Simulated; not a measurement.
# What PBE and HSE06 cost for Ga47GeN48

The system is a supercell of composition Ga47GeN48 with a charge of +1 per cell. A run at the HSE06 level (96 atoms, 1×1×1 shifted k mesh) needed 52 s, on one NVIDIA GB300 GPU and 8 threads of an Arm Neoverse V2. Every run below took under a minute.

Cell: 96 atoms, edges of 9.548, 11.025 and 10.371 Å, angles of 90°, 11.37 Å³ per atom. Single points with forces, populations and analysis of states, computed with an electronic-structure code. Settings: a 1×1×1 shifted k mesh; no spin polarisation; symmetry off.
- PBE (plane waves to 420 eV with PAW): 8.7 s on one NVIDIA H100 GPU and 4 threads of an AMD EPYC 7R13 (Zen 3); gap 3.01 eV, largest force 0.024 eV/Å
- r²SCAN (plane waves to 500 eV with PAW): 13 s on one NVIDIA H100 GPU and 4 threads of an AMD EPYC 7R13 (Zen 3); gap 3.43 eV, largest force 0.115 eV/Å
- HSE06 (plane waves to 420 eV with PAW): 52 s on one NVIDIA GB300 GPU and 8 threads of an Arm Neoverse V2; gap 4.30 eV, largest force 0.205 eV/Å

No ratio to PBE is drawn for r²SCAN or HSE06, since the runs differ in hardware or settings. The gap is 1.29 eV wider with HSE06 than with PBE.

The HSE06 run was launched with `dft run in.yaml --threads 8 --pin off --max-ram 118750MiB --runs-dir r --events-out ev --progress --plain --backend cuda --devices 0,`.

Times are wall-clock times, each measured once on a shared host, where other jobs can slow it. Other jobs may have used the GPU too. The times of the program are those of a development build of December 2026. Gaps lie between the cell's highest filled and lowest empty level on the k mesh. The results hold for the settings shown, and need not be converged.
